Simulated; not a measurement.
What PBE and CCSD(T) cost for CuSiNH5

CuSiNH5 has 8 atoms, and is taken here with a charge of +1 and with spin multiplicity 1. A run at the CCSD(T)/def2-TZVPPD level (237 basis functions) needed 70 s, on 4 threads of an Arm Neoverse V2. Every run below took under five minutes.

Neighbour distances: Cu–N 1.94 Å, Si–N 1.83 Å, Si–H 1.48 Å, N–H 1.02 Å. Single points, computed with an electronic-structure code. Hardware for each run: 4 threads of an Arm Neoverse V2.

Method     Basis                        Energy (hartree)  Correlation energy (hartree)  HOMO–LUMO gap (eV)  Wall time  Notes
PBE-D4     def2-TZVPPD (237 functions)  −1987.12469       –                             –                   2.6 s
revPBE-D4  def2-TZVPPD (237 functions)  −1987.42785       –                             –                   2.7 s
B97M-V     def2-TZVPPD (237 functions)  −1987.16324       –                             –                   9.5 s
r²SCAN-D4  def2-TZVPPD (237 functions)  −1987.51584       –                             –                   4.9 s
HF         STO-3G (37 functions)        −1962.46506       –                             –                   0.75 s
B3LYP-D4   def2-TZVPPD (237 functions)  −1987.67821       –                             –                   3.3 s
HSE06-D4   def2-TZVPPD (237 functions)  −1987.15048       –                             –                   3.3 s
PBE0-D4    def2-TZVPPD (237 functions)  −1987.16324       –                             5.49                3.2 s
B2PLYP     def2-TZVPPD (237 functions)  −1987.15224       –                             –                   7.0 s      15 frozen orbitals
MP2        def2-QZVPPD (404 functions)  −1986.02957       −0.88421                      –                   19 s       15 frozen orbitals
CCSD(T)    def2-TZVPPD (237 functions)  −1985.92326       −0.82975                      –                   70 s       15 frozen orbitals

At the same numerical settings on the same kind of machine, PBE0-D4/def2-TZVPPD took about 1.2 times as long as PBE-D4/def2-TZVPPD, B2PLYP/def2-TZVPPD about 2.6 times and CCSD(T)/def2-TZVPPD about 26 times. No ratio to PBE-D4/def2-TZVPPD is drawn for MP2/def2-QZVPPD, since the runs differ in settings.

The CCSD(T)/def2-TZVPPD run was launched with:
    dft run in.yaml --threads 4 --pin off --events-out ev --progress --plain --max-ram 9574MiB

Times are wall-clock times, each measured once on a host shared with other jobs, which makes it rough. The program was a development build of December 2026, and later builds may differ in speed. Unless noted, its times include a search for a lower state from other starts. The results hold for the settings shown, and need not be converged.
